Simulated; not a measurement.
# The cost of calculations on K3TaO3

The system is a crystal of composition K3TaO3. A run at the r²SCAN level (7 atoms, 8×8×4 k mesh) finished in 66 s, on 1 thread of an AMD EPYC 7R43 (Zen 3).

Cell: 7 atoms, space group P4mm, edges of 3.891, 3.891 and 13.427 Å, angles of 90°, 29.03 Å³ per atom. Single points with forces and stress, run with an electronic-structure code. Settings: no spin polarisation. Each one ran with 1 thread of an AMD EPYC 7R43 (Zen 3).

| Method | Basis | k mesh | Gap (eV) | Pressure (GPa) | Largest force (eV/Å) | Wall time |
| --- | --- | --- | --- | --- | --- | --- |
| PBE | PAW, 420 eV | 6×6×2 | none | 0.0 | 0.070 | 15 s |
| r²SCAN | PAW, 500 eV | 8×8×4 | none | −1.4 | 0.582 | 66 s |

No ratio is drawn from the two times, since the runs differ in settings.

The r²SCAN run was launched with `dft run input.yaml --threads 1 --pin off --max-ram 2560MiB --backend cpu --events-out ev --progress --plain --runs-dir out`.

Each time is the wall time of a single run on a shared host, where other jobs can slow it. The times of the program are those of a development build of December 2026. Results belong to these settings; their convergence is not shown here.
